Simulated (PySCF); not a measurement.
# How long does B3LYP take for C7H8O?

C7H8O (SMILES C=C1C=C(OC)C1=C) has 16 atoms, and is taken here as neutral and with spin multiplicity 1. An NMR calculation at the B3LYP/6-311G** level (192 basis functions) needed 23 s in PySCF, on 1 thread of an Intel Xeon 6975P-C (Granite Rapids). Every run below took under a minute.

Neighbour distances: C–O 1.34 to 1.41 Å, C–C 1.32 to 1.50 Å, C–H 1.07 to 1.09 Å. NMR calculations, computed with PySCF 2.14.0 (with in-house routines). Settings: density fitting.
- B3LYP (6-311G**, 192 functions): 23 s on 1 thread of an Intel Xeon 6975P-C (Granite Rapids); mean C shielding 65.1 ppm, mean H shielding 27.66 ppm, HOMO–LUMO gap 5.26 eV
- PBE0 (pcSseg-1, 176 functions): 20 s on 1 thread of an Intel Xeon 6975P-C (Granite Rapids); mean C shielding 65.3 ppm, mean H shielding 27.03 ppm, HOMO–LUMO gap 5.64 eV
- mPW1PW91 (pcSseg-0, 88 functions; also field gradients): 9.4 s on 1 thread of an Intel Xeon Platinum 8488C (Sapphire Rapids); mean C shielding 67.8 ppm, mean H shielding 28.38 ppm, HOMO–LUMO gap 5.73 eV

No ratio to B3LYP/6-311G** is drawn for PBE0/pcSseg-1 or mPW1PW91/pcSseg-0, since the runs differ in hardware or settings.

Times are wall-clock times, each measured once on a shared host, where other jobs can slow it. The results hold for the settings shown, and need not be converged.
